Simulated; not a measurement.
# NaMo32S64: results and run times by method

The system is a supercell of composition NaMo32S64. A run at the HSE06 level (97 atoms, 1×1×1 shifted k mesh) finished in 1.8 min, on one NVIDIA H100 GPU and 4 threads of an AMD EPYC 7R13 (Zen 3), building on an earlier run. Every run below took under five minutes.

Cell: 97 atoms, edges of 12.489, 12.489 and 12.083 Å, angles of 90°, 90° and 120°, 16.83 Å³ per atom. Single points with forces, run with an electronic-structure code. Settings: spin-polarised; total moment held. Each one ran with one NVIDIA H100 GPU and 4 threads of an AMD EPYC 7R13 (Zen 3).

| Method | Basis | k mesh | Gap (eV) | Largest force (eV/Å) | Net moment (μB) | Wall time | Notes |
| --- | --- | --- | --- | --- | --- | --- | --- |
| PBE | PAW (an earlier set), 420 eV | 2×2×2 shifted | none | 0.050 | 1.00 | 39 s | started from an earlier run; also populations, field gradients and analysis of states |
| r²SCAN | PAW (an earlier set), 500 eV | 1×1×1 shifted | 0.03 | 0.229 | 1.00 | 10 s |  |
| HSE06 | PAW (an earlier set), 420 eV | 1×1×1 shifted | – | 0.565 | – | 1.8 min | started from an earlier run; also populations, field gradients and analysis of states |

No ratio to PBE is drawn for r²SCAN or HSE06, since the runs differ in settings. At one k point in this cell, the results of HSE06 may be off.

Each time is the wall time of a single run on a host shared with other jobs, which makes it rough. Other jobs may have used the GPU too. The times of the program are those of a development build of December 2026. With spin, its times can include a search for a lower state. Gaps lie between the cell's highest filled and lowest empty level on the k mesh. Results belong to these settings; their convergence is not shown here.
